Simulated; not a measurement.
# What PBE and HSE06 cost for ThTl3

The system is a crystal of composition ThTl3. A run at the HSE06 level (4 atoms, 4×4×4 k mesh) finished in 26 s, on 4 threads of an Arm Neoverse V1. Every run below took under a minute.

Cell: 4 atoms, space group Pm-3m, edges of 4.842 Å, angles of 90°, 28.38 Å³ per atom. Single points with forces and stress, run with an electronic-structure code. Settings: no spin polarisation. Each one ran with 4 threads of an Arm Neoverse V1.

| Method | Basis | k mesh | Gap (eV) | Pressure (GPa) | Wall time |
| --- | --- | --- | --- | --- | --- |
| PBE | PAW, 420 eV | 4×4×4 | none | 0.0 | 0.80 s |
| r²SCAN | PAW, 500 eV | 8×8×8 | none | −1.4 | 5.0 s |
| HSE06 | PAW, 420 eV | 4×4×4 | none | −1.5 | 26 s |

No ratio to PBE is drawn for r²SCAN or HSE06, because of different settings or a very short run.

The HSE06 run was launched with `dft run input.yaml --threads 4 --pin off --max-ram 8192MiB --backend cpu --events-out ev --progress --plain --runs-dir out`.

Times are wall-clock times, each measured once on a shared host, where other jobs can slow it. The program was a development build of December 2026, and later builds may differ in speed. Results belong to these settings; their convergence is not shown here.
